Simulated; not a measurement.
# Mg4Te4 at 3 levels of theory: results, times and hardware

Mg4Te4 has 8 atoms, and is taken here with a charge of +1 and with spin multiplicity 2. A run at the PBE0-D4/def2-TZVP level (328 basis functions) needed 2.2 min, on 4 threads of an Arm Neoverse V1.

Neighbour distances: Mg–Te 2.80 Å, Mg–Mg 3.16 Å. Single points, run with an electronic-structure code. Settings: def2-TZVP (328 functions); unrestricted; no search from other starts; core potential. Hardware for each run: 4 threads of an Arm Neoverse V1.
- PBE-D4 (started from an earlier run): 65 s; energy −1872.10716 hartree
- r²SCAN-D4 (started from an earlier run): 2.6 min; energy −1872.93722 hartree
- PBE0-D4: 2.2 min; energy −1872.25323 hartree

No ratio to PBE-D4 is drawn for r²SCAN-D4 or PBE0-D4, because of different settings or a start from an earlier run.

The PBE0-D4 run was launched with `dft run in.yaml --threads 4 --pin off --events-out ev --progress --plain --max-ram 6963MiB`.

Times are wall-clock times, each measured once on a host shared with other jobs, which makes it rough. The program was a development build of December 2026, and later builds may differ in speed. The results hold for the settings shown, and need not be converged.
